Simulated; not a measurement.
# The cost of calculations on CdSi2N2H8

CdSi2N2H8 has 13 atoms, and is taken here as neutral and with spin multiplicity 1. A run at the r²SCAN-D4/def2-SVP level (135 basis functions) took 3.6 s, on 2 threads of an Arm Neoverse V2. Every run below took under ten seconds.

Neighbour distances include: Cd–Si 2.52 to 3.10 Å, Cd–N 2.21 Å, Si–N 1.70 Å, N–N 1.45 Å. Single points, run with an electronic-structure code. Hardware for each run: 2 threads of an Arm Neoverse V2.
- r²SCAN-D4 (def2-SVP, 135 functions; no search from other starts; core potential): 3.6 s; energy −860.62823 hartree, HOMO–LUMO gap 1.79 eV
- HF (STO-3G, 63 functions): 0.60 s; energy −6094.88432 hartree

No ratio is drawn from the two times, since the runs differ in settings.

The r²SCAN-D4/def2-SVP run was launched with `dft run input.yaml --threads 2 --pin off --max-ram 6090MiB --events-out events.jsonl --progress --plain --runs-dir runs`.

Each time is the wall time of a single run on a host shared with other jobs, which makes it rough. The program was a development build of December 2026, and later builds may differ in speed. Unless noted, its times include a search for a lower state from other starts. The results hold for the settings shown, and need not be converged.
